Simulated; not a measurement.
# NbCoO4: results and run times by method

The system is a crystal of composition NbCoO4. A run at the r²SCAN level (6 atoms, 8×8×10 k mesh) took 80 s, on 1 thread of an Arm Neoverse N1. Every run below took under five minutes.

Cell: 6 atoms, space group Cmmm, edges of 4.556, 4.556 and 3.007 Å, angles of 90°, 90° and 90.7°, 10.40 Å³ per atom. Single points with forces and stress, computed with an electronic-structure code. Settings: an 8×8×10 k mesh; no spin polarisation. Hardware for each run: 1 thread of an Arm Neoverse N1.
- PBE (plane waves to 420 eV with PAW; also bands on a path, DOS, Bader charges, populations and fields on a grid): 2.8 min; no gap, pressure 0.0 GPa, largest force 0.005 eV/Å
- r²SCAN (plane waves to 500 eV with PAW): 80 s; no gap, pressure −5.7 GPa, largest force 0.365 eV/Å

No ratio is drawn from the two times, since the runs differ in settings.

The r²SCAN run was launched with `dft run input.yaml --threads 1 --pin off --max-ram 2560MiB --backend cpu --events-out ev --progress --plain --runs-dir out`.

Times are wall-clock times, each measured once on a shared host, where other jobs can slow it. The times of the program are those of a development build of December 2026. Results belong to these settings; their convergence is not shown here.
